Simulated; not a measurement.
# NaCd26S27 at 2 levels of theory: results, times and hardware

The system is a supercell of composition NaCd26S27 with a charge of −1 per cell. A run at the r²SCAN level (54 atoms, 2×2×2 k mesh) took 57 s, on 4 threads of an Intel Xeon 6975P-C (Granite Rapids). Every run below took under five minutes.

Starting cell: 54 atoms, edges of 12.374 Å, angles of 60°, 24.81 Å³ per atom. Relaxation of the atoms, run with an electronic-structure code. Further output: populations and field gradients. Settings: plane waves to 420 eV with PAW; a 2×2×2 k mesh; no spin polarisation. PBE took 1.8 min on 4 threads of an Arm Neoverse V2. Result: gap 1.17 eV.

Cell: 54 atoms, edges of 12.374 Å, angles of 60°, 24.81 Å³ per atom. Its atoms' positions may differ from those above. Single point with forces, stress, populations and field gradients, run with an electronic-structure code. Settings: plane waves to 500 eV with PAW; a 2×2×2 k mesh; no spin polarisation. r²SCAN took 57 s on 4 threads of an Intel Xeon 6975P-C (Granite Rapids). Result: gap 1.62 eV, largest force 0.054 eV/Å.

The r²SCAN run was launched with `dft run input.yaml --threads 4 --pin off --max-ram 8192MiB --backend cpu --events-out ev --progress --plain --runs-dir out`.

Times are wall-clock times, each measured once on a host shared with other jobs, which makes it rough. The times of the program are those of a development build of December 2026. Gaps lie between the cell's highest filled and lowest empty level on the k mesh. Results belong to these settings; their convergence is not shown here.
